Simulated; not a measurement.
# How long does CCSD(T) take for C2H4BrNSi?

C2H4BrNSi (SMILES Br[SiH2]C1=CN1) has 9 atoms, and is taken here as neutral and with spin multiplicity 1. A run at the CCSD(T)/def2-TZVPP level (239 basis functions) took 3.2 min, on 4 threads of an Arm Neoverse V1.

Neighbour distances include: Si–Br 2.22 Å, Si–C 1.82 Å, C–N 1.45 to 1.56 Å, C–C 1.28 Å. Single points, run with an electronic-structure code. Each one ran with 4 threads of an Arm Neoverse V1.

| Method | Basis | Energy (hartree) | Correlation energy (hartree) | HOMO–LUMO gap (eV) | Dipole (D) | Wall time | Notes |
| --- | --- | --- | --- | --- | --- | --- | --- |
| BLYP-D4 | def2-TZVPP (239 functions) | −2996.99605 | – | 2.88 | – | 2.3 s |  |
| revPBE-D4 | def2-TZVPP (239 functions) | −2996.71157 | – | 2.90 | – | 2.4 s |  |
| B97M-V | def2-TZVPP (239 functions) | −2996.46131 | – | 3.43 | – | 11 s |  |
| r²SCAN-D4 | def2-TZVPP (239 functions) | −2996.88718 | – | 3.26 | 2.01 | 5.5 s | also forces |
| HSE06-D4 | def2-TZVPP (239 functions) | −2996.42277 | – | 4.27 | – | 4.0 s |  |
| LC-ωPBE | def2-TZVPP (239 functions) | −2996.46051 | – | 10.01 | – | 3.0 s |  |
| PBE0-D4 | def2-TZVPP (239 functions) | −2996.43238 | – | 5.05 | – | 3.8 s |  |
| PBE-QIDH | def2-TZVPP (239 functions) | −2996.00738 | – | – | – | 8.0 s | 17 frozen orbitals |
| MP2 | def2-QZVPP (450 functions) | −2995.18300 | −1.27327 | – | – | 26 s | 17 frozen orbitals |
| RPA@PBE | def2-TZVPP (239 functions) | −2995.23014 | −1.44588 | – | – | 5.5 s | 17 frozen orbitals |
| CCSD(T) | def2-TZVPP (239 functions) | −2994.82771 | −0.98234 | – | – | 3.2 min | 17 frozen orbitals |

With matching settings and hardware, PBE-QIDH/def2-TZVPP took about 3.5 times as long as BLYP-D4/def2-TZVPP, RPA@PBE/def2-TZVPP about 2.4 times and CCSD(T)/def2-TZVPP about 83 times. No ratio to BLYP-D4/def2-TZVPP is drawn for r²SCAN-D4/def2-TZVPP or MP2/def2-QZVPP, since the runs differ in settings.

Times are wall-clock times, each measured once on a host shared with other jobs, which makes it rough. The program was a development build of December 2026, and later builds may differ in speed. Unless noted, its times include a search for a lower state from other starts. The results hold for the settings shown, and need not be converged.
